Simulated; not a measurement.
# CH2FSiZn: results and run times by method

CH2FSiZn has 6 atoms, and is taken here with a charge of +1 and with spin multiplicity 1. A run at the r²SCAN-D4/def2-SVP level (87 basis functions) finished in 1.2 s, on 2 threads of an Arm Neoverse V2. Every run below took under ten seconds.

Neighbour distances: Zn–Si 2.58 Å, Si–F 1.58 Å, Si–C 1.77 Å, C–H 1.09 Å. Single points, computed with an electronic-structure code. Each run used 2 threads of an Arm Neoverse V2.
- r²SCAN-D4 (def2-SVP, 87 functions; no search from other starts): 1.2 s; energy −2207.14275 hartree
- HF (STO-3G, 39 functions): 0.62 s; energy −2179.14250 hartree

No cost ratio is given, since the runs differ in settings.

The r²SCAN-D4/def2-SVP run was launched with `dft run input.yaml --threads 2 --pin off --max-ram 4350MiB --events-out events.jsonl --progress --plain --runs-dir runs`.

Each time is the wall time of a single run on a shared host, where other jobs can slow it. The program was a development build of December 2026, and later builds may differ in speed. Unless noted, its times include a search for a lower state from other starts. Results belong to these settings; their convergence is not shown here.
